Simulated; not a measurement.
# Ga5Al27N32 at 2 levels of theory: results, times and hardware

The system is a periodic cell of composition Ga5Al27N32. A run at the HSE06 level (64 atoms, 1×1×1 shifted k mesh) took 15 s, on one NVIDIA GB300 GPU and 8 threads of an Arm Neoverse V2. Every run below took under a minute.

Cell: 64 atoms, space group P1, edges of 8.844 Å, angles of 90°, 10.81 Å³ per atom. Single points with forces, populations and analysis of states, run with an electronic-structure code. Settings: plane waves to 420 eV with PAW; a 1×1×1 shifted k mesh; no spin polarisation; symmetry off. Each one ran with one NVIDIA GB300 GPU and 8 threads of an Arm Neoverse V2.
- PBE: 2.7 s; gap 3.28 eV, largest force 4.265 eV/Å
- HSE06: 15 s; gap 4.47 eV, largest force 4.488 eV/Å

No ratio is drawn from the two times, because of a GPU on a shared host. From PBE to HSE06 the gap goes from 3.28 to 4.47 eV. The forces show that the atoms are well away from equilibrium.

The HSE06 run was launched with `dft run in.yaml --threads 8 --pin off --max-ram 118750MiB --runs-dir r --events-out ev --progress --plain --backend cuda --devices 0,`.

Times are wall-clock times, each measured once on a host shared with other jobs, which makes it rough. Other jobs may have used the GPU too. The times of the program are those of a development build of December 2026. Gaps are read on the k mesh, which can miss the band edges. The 1×1×1 mesh is coarse, and a denser one would cost more. Results belong to these settings; their convergence is not shown here.
